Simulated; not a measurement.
Timings for YSn3: PBE and r²SCAN

The system is a crystal of composition YSn3. A relaxation of cell and atoms at the r²SCAN level (8 atoms, 6×6×8 k mesh) finished in 3.1 min, on 1 thread of a virtual AMD Turin (Zen 5).

Starting cell: 8 atoms, space group P6_3/mmc, edges of 6.724, 6.724 and 5.397 Å, angles of 90°, 90° and 120°, 26.41 Å³ per atom. Relaxations of cell and atoms, run with an electronic-structure code. Settings: a 6×6×8 k mesh; no spin polarisation.

Method  Basis        Relaxed volume (Å³/atom)  Gap (eV)  Wall time  Hardware
PBE     PAW, 420 eV  26.68                     none      3.9 min    1 thread, Arm Neoverse V1
r²SCAN  PAW, 500 eV  26.21                     none      3.1 min    1 thread, virtual AMD Turin (Zen 5)

No cost ratio is given, since the runs differ in hardware and settings.

The r²SCAN run was launched with:
    dft run input.yaml --threads 1 --pin off --max-ram 3072MiB --backend cpu --events-out ev --progress --plain --runs-dir out

Each time is the wall time of a single run on a host shared with other jobs, which makes it rough. The program was a development build of December 2026, and later builds may differ in speed. Results belong to these settings; their convergence is not shown here.
